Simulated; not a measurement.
# Timings for CHF2KS: HF and r²SCAN

CHF2KS has 6 atoms, and is taken here as neutral and with spin multiplicity 1. A run at the r²SCAN-D4/def2-SVP level (89 basis functions) needed 3.3 s, on 1 thread of an Arm Neoverse V2. Every run below took under ten seconds.

Neighbour distances: K–S 3.03 Å, K–F 2.08 Å, C–S 1.49 Å, C–H 1.06 Å. Single points, computed with an electronic-structure code. Each one ran with 1 thread of an Arm Neoverse V2.
- r²SCAN-D4 (def2-SVP, 89 functions; no search from other starts): 3.3 s; energy −1235.90390 hartree
- HF (STO-3G, 38 functions): 0.34 s; energy −1219.96028 hartree

No cost ratio is given, since the runs differ in settings.

The r²SCAN-D4/def2-SVP run was launched with `dft run input.yaml --threads 1 --pin off --max-ram 2610MiB --events-out events.jsonl --progress --plain --runs-dir runs`.

Times are wall-clock times, each measured once on a host shared with other jobs, which makes it rough. The times of the program are those of a development build of December 2026. Unless noted, its times include a search for a lower state from other starts. Results belong to these settings; their convergence is not shown here.
